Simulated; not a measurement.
# B2P3 at 3 levels of theory: results, times and hardware

B2P3 has 5 atoms, and is taken here with a charge of −1 and with spin multiplicity 3, which need not be its ground state. A run at the PBE0-D4/def2-TZVPD level (203 basis functions) needed 6.0 s, on 4 threads of an Arm Neoverse V1. Every run below took under ten seconds.

Neighbour distances: P–P 2.20 Å, B–P 1.77 to 2.09 Å, B–B 1.70 Å. Single points, computed with an electronic-structure code. Settings: def2-TZVPD (203 functions); unrestricted; no search from other starts. Each one ran with 4 threads of an Arm Neoverse V1.

| Method | Energy (hartree) | Wall time | Notes |
| --- | --- | --- | --- |
| PBE-D4 | −1073.28914 | 4.1 s | started from an earlier run |
| r²SCAN-D4 | −1073.71686 | 8.0 s | started from an earlier run |
| PBE0-D4 | −1073.37124 | 6.0 s |  |

No ratio to PBE-D4 is drawn for r²SCAN-D4 or PBE0-D4, because of different settings or a start from an earlier run. The highest filled level lies above zero in at least one run, where the extra charge is then held only by the finite basis.

The PBE0-D4 run was launched with `dft run in.yaml --threads 4 --pin off --events-out ev --progress --plain --max-ram 4787MiB`.

Each time is the wall time of a single run on a shared host, where other jobs can slow it. The times of the program are those of a development build of December 2026. The results hold for the settings shown, and need not be converged.
